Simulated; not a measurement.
# Timings for CH8BNO: HF and r²SCAN

CH8BNO (SMILES NC[BH2-][OH2+]) has 12 atoms, and is taken here as neutral and with spin multiplicity 1. A run at the r²SCAN-D4/def2-SVP level (96 basis functions) took 1.6 s, on 2 threads of an Arm Neoverse V1. Every run below took under ten seconds.

Neighbour distances include: C–N 1.47 Å, B–O 1.68 Å, B–C 1.63 Å, O–H 0.96 Å. Single points, run with an electronic-structure code. Each run used 2 threads of an Arm Neoverse V1.

| Method | Basis | Energy (hartree) | Wall time | Notes |
| --- | --- | --- | --- | --- |
| r²SCAN-D4 | def2-SVP (96 functions) | −197.44916 | 1.6 s | no search from other starts |
| HF | STO-3G (28 functions) | −193.98925 | 0.12 s |  |

No cost ratio is given, since the runs differ in settings.

The r²SCAN-D4/def2-SVP run was launched with `dft run input.yaml --threads 2 --pin off --max-ram 4350MiB --events-out events.jsonl --progress --plain --runs-dir runs`.

Times are wall-clock times, each measured once on a host shared with other jobs, which makes it rough. The times of the program are those of a development build of December 2026. Unless noted, its times include a search for a lower state from other starts. The results hold for the settings shown, and need not be converged.
